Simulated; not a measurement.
# How long does CCSD(T) take for C3H8?

C3H8 (SMILES C.C=C) has 11 atoms, and is taken here as neutral and with spin multiplicity 1. A run at the CCSD(T)/def2-SVPD level (124 basis functions) took 15 s, on 1 thread of an Intel Xeon at 2.7 GHz. Every run below took under a minute.

Neighbour distances: C–C 1.32 Å, C–H 1.08 to 1.09 Å. No bond of normal length joins CH4 and C2H4, which come within 2.23 Å. Single points, computed with an electronic-structure code. Settings: def2-SVPD (124 functions). Each run used 1 thread of an Intel Xeon at 2.7 GHz.

| Method | Energy (hartree) | Correlation energy (hartree) | Wall time | Notes |
| --- | --- | --- | --- | --- |
| BLYP | −118.93300 | – | 2.1 s |  |
| HF | −118.14508 | – | 0.75 s |  |
| B3LYP | −119.02369 | – | 2.2 s |  |
| CAM-B3LYP-D3(BJ)-ATM | −118.93853 | – | 2.9 s |  |
| ωB97M-V | −118.92040 | – | 6.9 s |  |
| B2PLYP | −118.86793 | – | 4.8 s | 3 frozen orbitals |
| MP2 | −118.60415 | −0.45907 | 2.5 s | 3 frozen orbitals |
| RPA@PBE | −118.91978 | −0.79697 | 4.2 s | 3 frozen orbitals |
| CCSD(T) | −118.67146 | −0.52638 | 15 s | 3 frozen orbitals |

On like hardware and at like settings, B2PLYP took about 2.2 times as long as BLYP, MP2 about 1.1 times and RPA@PBE about 2.0 times. No ratio to BLYP is drawn for CCSD(T), since the runs differ in settings. MP2 gives 87 % of the correlation energy of CCSD(T).

The CCSD(T) run was launched with `dft run run.yaml --threads 1 --pin off --max-ram 2610MiB --events-out events.jsonl --progress --plain --runs-dir runs`.

Each time is the wall time of a single run on a host shared with other jobs, which makes it rough. The program was a development build of December 2026, and later builds may differ in speed. Unless noted, its times include a search for a lower state from other starts. The results hold for the settings shown, and need not be converged.
